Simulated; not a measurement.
Timings for C2H10N2Si: LDA, CCSD(T) and more

C2H10N2Si (SMILES CN(C)N[SiH3]) has 15 atoms, and is taken here as neutral and with spin multiplicity 1. A run at the CCSD(T)/def2-TZVPP level (306 basis functions) finished in 13 min, on 4 threads of an Arm Neoverse V2.

Neighbour distances include: Si–N 1.73 Å, N–N 1.41 Å, C–N 1.45 Å, Si–H 1.48 to 1.49 Å. Single points, run with an electronic-structure code. Hardware for each run: 4 threads of an Arm Neoverse V2.

Method     Basis                       Energy (hartree)  Correlation energy (hartree)  HOMO–LUMO gap (eV)  Dipole (D)  Wall time  Notes
LDA        def2-TZVPP (306 functions)  −478.43239        –                             4.52                –           1.5 s
revPBE-D4  def2-TZVPP (306 functions)  −481.18606        –                             4.75                –           2.4 s
B97M-V     def2-TZVPP (306 functions)  −481.18074        –                             5.24                –           11 s
r²SCAN-D4  def2-TZVPP (306 functions)  −481.13405        –                             5.37                0.69        5.5 s      also forces
HF         cc-pVDZ (124 functions)     −479.35347        –                             –                   0.53        0.75 s     also forces
HSE06-D4   def2-TZVPP (306 functions)  −480.91300        –                             6.12                –           3.8 s
PBE0-D4    def2-TZVPP (306 functions)  −480.93153        –                             6.89                –           3.5 s
ωB97X-V    def2-TZVPP (306 functions)  −481.17411        –                             11.23               –           9.0 s
B2PLYP     def2-TZVPP (306 functions)  −480.98432        –                             –                   –           7.0 s      9 frozen orbitals
MP2        def2-QZVPP (598 functions)  −480.42395        −0.96885                      –                   –           31 s       9 frozen orbitals
RPA@PBE    def2-TZVPP (306 functions)  −480.91316        −1.53679                      –                   –           6.5 s      9 frozen orbitals
CCSD(T)    def2-TZVPP (306 functions)  −480.43688        −1.00048                      –                   –           13 min     9 frozen orbitals

At the same numerical settings on the same kind of machine, B2PLYP/def2-TZVPP took about 4.7 times as long as LDA/def2-TZVPP, RPA@PBE/def2-TZVPP about 4.3 times and CCSD(T)/def2-TZVPP about 510 times. No ratio to LDA/def2-TZVPP is drawn for r²SCAN-D4/def2-TZVPP or MP2/def2-QZVPP, since the runs differ in settings.

The CCSD(T)/def2-TZVPP run was launched with:
    dft run in.yaml --threads 4 --pin off --events-out ev --progress --plain --max-ram 10444MiB

Times are wall-clock times, each measured once on a host shared with other jobs, which makes it rough. The times of the program are those of a development build of December 2026. Unless noted, its times include a search for a lower state from other starts. The results hold for the settings shown, and need not be converged.
